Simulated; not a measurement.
The cost of calculations on InGaNH5O

InGaNH5O (SMILES [OH][GaH][NH][InH2]) has 9 atoms, and is taken here as neutral and with spin multiplicity 1. A run at the CCSD(T)/def2-TZVPP level (230 basis functions) finished in 4.1 min, on 4 threads of an Arm Neoverse V1. Every run below took under five minutes.

Neighbour distances include: In–N 2.03 Å, Ga–O 1.79 Å, Ga–N 1.82 Å, In–H 1.71 Å. Single points, run with an electronic-structure code. Settings: core potential. Hardware for each run: 4 threads of an Arm Neoverse V1.

Method     Basis                       Energy (hartree)  Correlation energy (hartree)  HOMO–LUMO gap (eV)  Dipole (D)  Wall time  Notes
LDA        def2-TZVPP (230 functions)  −2243.70665       –                             4.00                –           1.4 s
revPBE-D4  def2-TZVPP (230 functions)  −2247.94659       –                             4.06                –           2.3 s
B97M-V     def2-TZVPP (230 functions)  −2247.66927       –                             4.33                –           11 s
r²SCAN-D4  def2-TZVPP (230 functions)  −2248.06011       –                             4.56                0.89        6.0 s      also forces
HSE06-D4   def2-TZVPP (230 functions)  −2247.65925       –                             5.24                –           5.0 s
LC-ωPBE    def2-TZVPP (230 functions)  −2247.77162       –                             10.59               –           3.8 s
PBE0-D4    def2-TZVPP (230 functions)  −2247.66797       –                             5.99                –           3.9 s
B2PLYP     def2-TZVPP (230 functions)  −2247.39512       –                             –                   –           7.5 s      15 frozen orbitals
MP2        def2-QZVPP (435 functions)  −2246.27866       −1.45554                      –                   –           30 s       15 frozen orbitals
RPA@PBE    def2-TZVPP (230 functions)  −2246.19128       −1.49767                      –                   –           8.0 s      15 frozen orbitals
CCSD(T)    def2-TZVPP (230 functions)  −2245.80099       −1.02691                      –                   –           4.1 min    15 frozen orbitals

With matching settings and hardware, B2PLYP/def2-TZVPP took about 5.2 times as long as LDA/def2-TZVPP, RPA@PBE/def2-TZVPP about 5.5 times and CCSD(T)/def2-TZVPP about 170 times. No ratio to LDA/def2-TZVPP is drawn for r²SCAN-D4/def2-TZVPP or MP2/def2-QZVPP, since the runs differ in settings.

The CCSD(T)/def2-TZVPP run was launched with:
    dft run in.yaml --threads 4 --pin off --events-out ev --progress --plain --max-ram 10444MiB

Each time is the wall time of a single run on a host shared with other jobs, which makes it rough. The program was a development build of December 2026, and later builds may differ in speed. Unless noted, its times include a search for a lower state from other starts. The results hold for the settings shown, and need not be converged.
